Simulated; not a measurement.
# What r²SCAN and PBE0 cost for C2H8HfO2

C2H8HfO2 has 13 atoms, and is taken here as neutral and with spin multiplicity 1. A geometry optimisation at the PBE0-D4/def2-TZVP level (212 basis functions) finished in 40 s, on 8 threads of an AMD EPYC 7B13 (Zen 3).

Neighbour distances at the start include: Hf–O 1.90 Å, Hf–C 2.23 Å, Hf–H 2.45 Å, O–H 0.96 Å. Geometry optimisation, computed with an electronic-structure code. Settings: def2-TZVP (212 functions); core potential. PBE0-D4 took 40 s on 8 threads of an AMD EPYC 7B13 (Zen 3). Result: energy −279.46062 hartree, dipole 2.43 D.

The geometry is the same as at the start above. Single point, computed with an electronic-structure code. Settings: def2-SVP (128 functions); no search from other starts; core potential. r²SCAN-D4 took 3.3 s on 2 threads of an Arm Neoverse V2. Result: energy −279.32416 hartree, HOMO–LUMO gap 5.12 eV.

The PBE0-D4/def2-TZVP run was launched with `dft run in.yaml --threads 8 --pin off --events-out ev --progress --plain --max-ram 18278MiB`.

Times are wall-clock times, each measured once on a shared host, where other jobs can slow it. The program was a development build of December 2026, and later builds may differ in speed. Unless noted, its times include a search for a lower state from other starts. The results hold for the settings shown, and need not be converged.
